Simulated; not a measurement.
Timings for Al15BN16: PBE, HSE06 and more

The system is a supercell of composition Al15BN16 with a charge of −1 per cell. A run at the HSE06 level (32 atoms, 1×1×1 shifted k mesh) took 29 s, on 8 threads of an Arm Neoverse V1, building on an earlier run. Every run below took under a minute.

Cell: 32 atoms, edges of 6.260, 6.260 and 10.035 Å, angles of 90°, 90° and 120°, 10.64 Å³ per atom. Single points with forces, run with an electronic-structure code. Settings: a 1×1×1 shifted k mesh; spin-polarised; total moment held. Each one ran with 8 threads of an Arm Neoverse V1.

Method  Basis                         Gap (eV)  Largest force (eV/Å)  Net moment (μB)  Wall time  Notes
PBE     PAW (an earlier set), 550 eV  0.95      0.017                 1.00             4.2 s
r²SCAN  PAW (an earlier set), 500 eV  1.47      0.224                 1.00             7.5 s
HSE06   PAW (an earlier set), 420 eV  1.89      0.115                 1.00             29 s       started from an earlier run; also populations, field gradients and analysis of states

No ratio to PBE is drawn for r²SCAN or HSE06, since the runs differ in settings. At one k point in this cell, the results of HSE06 may be off.

The HSE06 run was launched with:
    dft run input.yaml --threads 8 --pin off --max-ram 18841MiB --backend cpu --events-out ev --progress --plain --runs-dir out

Each time is the wall time of a single run on a host shared with other jobs, which makes it rough. The times of the program are those of a development build of December 2026. With spin, its times can include a search for a lower state. Gaps lie between the cell's highest filled and lowest empty level on the k mesh. The 1×1×1 mesh is coarse, and a denser one would cost more. Results belong to these settings; their convergence is not shown here.
